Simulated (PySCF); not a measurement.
# P3H5: results and run times by method

P3H5 (SMILES PPP) has 8 atoms, and is taken here as neutral and with spin multiplicity 1. An NMR calculation at the B3LYP/pcSseg-2 level (199 basis functions) took 9.7 s in PySCF, on 1 thread of an Arm Neoverse V2. Every run below took under a minute.

Neighbour distances: P–P 2.25 Å, P–H 1.43 Å. NMR calculations, computed with PySCF 2.14.0 (with in-house routines). Settings: pcSseg-2 (199 functions); density fitting. Each one ran with 1 thread of an Arm Neoverse V2.
- KT2: 13 s; mean H shielding 28.38 ppm, HOMO–LUMO gap 4.23 eV
- PBE: 13 s; mean H shielding 28.34 ppm, HOMO–LUMO gap 4.24 eV
- B3LYP: 9.7 s; mean H shielding 28.68 ppm, HOMO–LUMO gap 5.68 eV
- PBE0: 10 s; mean H shielding 28.48 ppm, HOMO–LUMO gap 6.08 eV
- mPW1PW91: 9.6 s; mean H shielding 28.56 ppm, HOMO–LUMO gap 6.11 eV

With matching settings and hardware, PBE0 took about 0.78 times as long as PBE. A ratio under one can come from fewer iterations or a quieter host.

Times are wall-clock times, each measured once on a host shared with other jobs, which makes it rough. Results belong to these settings; their convergence is not shown here.
